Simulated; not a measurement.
# ZnAl15O23 at 2 levels of theory: results, times and hardware

The system is a supercell of composition ZnAl15O23 with a charge of −1 per cell. A run at the HSE06 level (39 atoms, 1×1×1 shifted k mesh) needed 11 s, on one NVIDIA H100 GPU and 4 threads of an AMD EPYC 7R13 (Zen 3).

Cell: 39 atoms, edges of 5.139, 10.279 and 10.279 Å, angles of 55.3°, 8.78 Å³ per atom. Single points with forces, populations and analysis of states, run with an electronic-structure code. Settings: a 1×1×1 shifted k mesh; no spin polarisation; symmetry off.
- r²SCAN (plane waves to 500 eV with PAW): 14 s on 4 threads of an AMD EPYC 7R13 (Zen 3); gap 5.36 eV, largest force 0.137 eV/Å
- HSE06 (plane waves to 420 eV with PAW): 11 s on one NVIDIA H100 GPU and 4 threads of an AMD EPYC 7R13 (Zen 3); gap 6.05 eV, largest force 0.238 eV/Å

No cost ratio is given, since the runs differ in hardware and settings. At one k point in this cell, the results of HSE06 may be off.

The HSE06 run was launched with `dft run in.yaml --threads 4 --pin off --max-ram 61750MiB --runs-dir r --events-out ev --progress --plain --backend cuda --devices 0, --max-vram 37GiB`.

Each time is the wall time of a single run on a host shared with other jobs, which makes it rough. Other jobs may have used the GPU too. The times of the program are those of a development build of December 2026. Gaps lie between the cell's highest filled and lowest empty level on the k mesh. The 1×1×1 mesh is coarse, and a denser one would cost more. The results hold for the settings shown, and need not be converged.
